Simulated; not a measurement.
# CoHO: results and run times by method

CoHO has 3 atoms, and is taken here as neutral and with spin multiplicity 1. A run at the RPA@PBE/def2-TZVPP level (109 basis functions) finished in 57 s, on 1 thread of an AMD EPYC 7R13 (Zen 3). Every run below took under five minutes.

Neighbour distances: Co–O 1.72 Å, O–H 0.97 Å. Single points, run with an electronic-structure code. Settings: unrestricted.

| Method | Basis | Energy (hartree) | Correlation energy (hartree) | Dipole (D) | Wall time | Hardware | Notes |
| --- | --- | --- | --- | --- | --- | --- | --- |
| PBE | def2-TZVPP (109 functions) | −1458.28566 | – | – | 42 s | 1 thread, AMD EPYC 7R13 (Zen 3) |  |
| r²SCAN | def2-TZVPP (109 functions) | −1458.53602 | – | 2.18 | 96 s | 1 thread, AMD EPYC 7R13 (Zen 3) | also forces |
| HF | def2-TZVPP (109 functions) | −1456.81209 | – | – | 55 s | 1 thread, AMD EPYC 7R13 (Zen 3) |  |
| B3LYP | def2-TZVPP (109 functions) | −1458.63170 | – | – | 57 s | 1 thread, AMD EPYC 7R13 (Zen 3) |  |
| PBE0 | def2-TZVPP (109 functions) | −1458.26981 | – | 3.24 | 1.7 min | 1 thread, AMD EPYC 7R13 (Zen 3) | also forces |
| ωB97M-V | def2-TZVPP (109 functions) | −1458.48147 | – | 3.55 | 4.5 min | 1 thread, AMD EPYC 7R13 (Zen 3) | also forces |
| B2PLYP | def2-TZVPP (109 functions) | −1458.24138 | – | – | 2.5 min | 1 thread, AMD EPYC 7R13 (Zen 3) | 10 frozen orbitals |
| B2PLYP | def2-QZVPP (187 functions) | −1458.28846 | – | – | 48 s | 1 × NVIDIA H100 + 2 threads, AMD EPYC 7R13 (Zen 3) | 10 frozen orbitals |
| RPA@PBE | def2-TZVPP (109 functions) | −1457.59348 | −0.92282 | – | 57 s | 1 thread, AMD EPYC 7R13 (Zen 3) | 10 frozen orbitals |

No ratio to PBE/def2-TZVPP is drawn for the higher levels, because of different hardware or settings or searches for a lower state. ⟨S²⟩ of the unrestricted determinant reaches 1.95, against 0.00 for a pure spin state.

Another geometry was used too. Neighbour distances: Co–O 1.71 Å, O–H 0.94 Å. The geometry need not be a minimum. Single points, run with an electronic-structure code. Each one ran with 1 thread of an AMD EPYC 7R43 (Zen 3).

| Method | Basis | Energy (hartree) | Correlation energy (hartree) | Wall time | Notes |
| --- | --- | --- | --- | --- | --- |
| PBE | def2-SVP (50 functions) | −1457.96415 | – | 23 s | unrestricted |
| MP2 | def2-SVP (50 functions) | −1456.79966 | −0.41582 | 1.3 s | 10 frozen orbitals; unrestricted; no search from other starts |
| CCSD | def2-mTZVP (60 functions) | −1457.30110 | −0.62567 | 9.5 s | no frozen orbitals; no search from other starts |

No ratio to PBE/def2-SVP is drawn for MP2/def2-SVP or CCSD/def2-mTZVP, since the runs differ in settings. ⟨S²⟩ of the unrestricted determinant reaches 1.04, against 0.00 for a pure spin state.

The RPA@PBE/def2-TZVPP run was launched with `dft run in.yaml --threads 1 --pin off --events-out ev --progress --plain --max-ram 4096MiB --backend cpu`.

Each time is the wall time of a single run on a shared host, where other jobs can slow it. Other jobs may have used the GPU too. The program was a development build of December 2026, and later builds may differ in speed. Unless noted, its times include a search for a lower state from other starts. The results hold for the settings shown, and need not be converged.
